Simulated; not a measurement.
# The cost of calculations on AlNH5OCl

AlNH5OCl has 9 atoms, and is taken here as neutral and with spin multiplicity 1. A geometry optimisation at the PBE0/6-31G* level (78 basis functions) needed 79 s, on 1 thread of an Arm Neoverse V1. Every run below took under five minutes.

Neighbour distances at the start include: Al–Cl 2.11 Å, Al–O 1.75 Å, Al–N 1.76 Å, O–H 0.96 Å. No bond of normal length joins AlNH3OCl and H2, which come within 2.22 Å. Geometry optimisation, run with an electronic-structure code. Settings: 6-31G* (78 functions). PBE0 took 79 s on 1 thread of an Arm Neoverse V1. Result: energy −835.28696 hartree, dipole 1.24 D.

Neighbour distances at the start include: Al–Cl 2.10 Å, Al–O 1.69 Å, Al–N 1.86 Å, O–H 0.96 Å. No bond of normal length joins AlNH3OCl and H2, which come within 2.27 Å. Geometry optimisation, computed with an electronic-structure code. Settings: def2-SVP (89 functions). r²SCAN took 17 s on 2 threads of an Intel Xeon 6975P-C (Granite Rapids). Result: energy −835.30429 hartree, dipole 1.34 D.

The PBE0/6-31G* run was launched with `dft run input.yaml --threads 1 --pin off --max-ram 2048MiB --backend cpu --events-out ev --progress --plain --runs-dir out`.

Each time is the wall time of a single run on a host shared with other jobs, which makes it rough. The program was a development build of December 2026, and later builds may differ in speed. Unless noted, its times include a search for a lower state from other starts. The results hold for the settings shown, and need not be converged.
